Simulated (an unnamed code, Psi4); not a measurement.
# Timings for C2H6Si: HF and PBE0

C2H6Si has 9 atoms, and is taken here with a charge of +1 and with spin multiplicity 2. A run at the PBE0/def2-TZVPD level (171 basis functions) needed 32 s in Psi4, on 1 thread of an Intel Xeon Platinum 8259CL (Cascade Lake).

Neighbour distances: Si–C 1.89 Å, C–C 1.52 Å, Si–H 1.53 Å, C–H 1.09 to 1.11 Å. Single point, computed with Psi4 1.11. Settings: def2-TZVPD (171 functions); unrestricted; density fitting. PBE0 took 32 s on 1 thread of an Intel Xeon Platinum 8259CL (Cascade Lake). Result: energy −368.74827 hartree.

Another geometry was used too. Neighbour distances: Si–C 1.92 Å, C–C 1.54 Å, Si–H 1.51 Å, C–H 1.08 to 1.10 Å. Single point, run with the unnamed code. Settings: 6-31G* (61 functions); unrestricted HF. Result: energy −367.79982 hartree.

The PBE0/def2-TZVPD run was launched with `psi4 -n 1 job.inp job.out`.

Times are wall-clock times, each measured once on a host shared with other jobs, which makes it rough. The results hold for the settings shown, and need not be converged.
